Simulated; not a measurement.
# Timings for Cu4O: PBE, CCSD(T) and more

Cu4O has 5 atoms, and is taken here with a charge of +1 and with spin multiplicity 2. A run at the CCSD(T)/def2-SVP level (138 basis functions) finished in 70 s, on 4 threads of an Intel Xeon Platinum 8259CL (Cascade Lake), building on an earlier run.

Neighbour distances: Cu–Cu 2.56 to 2.62 Å, Cu–O 1.87 to 1.96 Å. Single points, computed with an electronic-structure code. Settings: unrestricted; no search from other starts; started from an earlier run. Each run used 4 threads of an Intel Xeon Platinum 8259CL (Cascade Lake).

| Method | Basis | Energy (hartree) | Correlation energy (hartree) | Wall time | Notes |
| --- | --- | --- | --- | --- | --- |
| LDA | def2-TZVP (211 functions) | −6625.60283 | – | 3.4 s |  |
| PBE-D4 | def2-TZVP (211 functions) | −6636.12623 | – | 7.0 s | also forces |
| r²SCAN-D4 | def2-TZVP (211 functions) | −6637.06974 | – | 12 s |  |
| PBE0-D4 | def2-TZVP (211 functions) | −6636.09428 | – | 16 s |  |
| ωB97X-V | def2-TZVP (211 functions) | −6636.46453 | – | 24 s |  |
| CCSD(T) | def2-SVP (138 functions) | −6630.78276 | −1.34192 | 70 s | 37 frozen orbitals |

No ratio to PBE-D4/def2-TZVP is drawn for the higher levels, since the runs differ in settings.

The CCSD(T)/def2-SVP run was launched with `dft run in.yaml --threads 4 --pin off --events-out ev --progress --plain --max-ram 4787MiB`.

Each time is the wall time of a single run on a host shared with other jobs, which makes it rough. The program was a development build of December 2026, and later builds may differ in speed. Results belong to these settings; their convergence is not shown here.
